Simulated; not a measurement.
# C6H6N2: results and run times by method

C6H6N2 (SMILES N#CC1CC(C#N)C1) has 14 atoms, and is taken here as neutral and with spin multiplicity 1. A run at the CCSD(T)/def2-SVP level (142 basis functions) needed 59 s, on 2 threads of an Arm Neoverse V2.

Neighbour distances: C–N 1.16 Å, C–C 1.45 to 1.56 Å, C–H 1.10 Å. Single points, computed with an electronic-structure code. Hardware for each run: 2 threads of an Arm Neoverse V2.
- MP2 (def2-TZVPP, 332 functions; 8 frozen orbitals): 17 s; energy −341.01489 hartree, correlation energy −1.33408 hartree
- CCSD(T) (def2-SVP, 142 functions; 8 frozen orbitals): 59 s; energy −340.49090 hartree, correlation energy −1.19321 hartree

No cost ratio is given, since the runs differ in settings.

Another geometry was used too. Neighbour distances: C–N 1.14 Å, C–C 1.44 to 1.55 Å, C–H 1.09 Å. Single point, run with an electronic-structure code. Settings: def2-SVP (142 functions); no search from other starts. r²SCAN-D4 took 3.3 s on 2 threads of an Arm Neoverse V2. Result: energy −341.23036 hartree, HOMO–LUMO gap 7.41 eV.

The CCSD(T)/def2-SVP run was launched with `dft run input.yaml --threads 2 --pin off --max-ram 5220MiB --events-out events.jsonl --progress --plain --runs-dir runs`.

Each time is the wall time of a single run on a shared host, where other jobs can slow it. The times of the program are those of a development build of December 2026. Unless noted, its times include a search for a lower state from other starts. Results belong to these settings; their convergence is not shown here.
